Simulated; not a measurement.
The cost of calculations on C2H5BrOSi

C2H5BrOSi (SMILES C=CO[SiH2]Br) has 10 atoms, and is taken here as neutral and with spin multiplicity 3, which need not be its ground state. A run at the PBE0/def2-TZVPD level (259 basis functions) took 23 s, on 2 threads of an Intel Xeon at 2.7 GHz.

Neighbour distances include: Si–Br 2.24 Å, Si–O 1.69 Å, C–O 1.37 Å, C–C 1.34 Å. Single point, computed with an electronic-structure code. Settings: def2-TZVPD (259 functions); unrestricted. PBE0 took 23 s on 2 threads of an Intel Xeon at 2.7 GHz. Result: energy −3017.47114 hartree.

Another geometry was used too. Neighbour distances include: Si–Br 2.21 Å, Si–O 1.61 Å, C–O 1.35 Å, C–C 1.32 Å. Single point, run with an electronic-structure code. Settings: def2-SVP (117 functions); unrestricted; no search from other starts. r²SCAN-D4 took 4.5 s on 2 threads of an Intel Xeon at 2.7 GHz. Result: energy −3017.34605 hartree.

The PBE0/def2-TZVPD run was launched with:
    dft run input.yaml --threads 2 --pin off --max-ram 4350MiB --events-out events.jsonl --progress --plain --runs-dir runs

Each time is the wall time of a single run on a shared host, where other jobs can slow it. The program was a development build of December 2026, and later builds may differ in speed. Unless noted, its times include a search for a lower state from other starts. The results hold for the settings shown, and need not be converged.
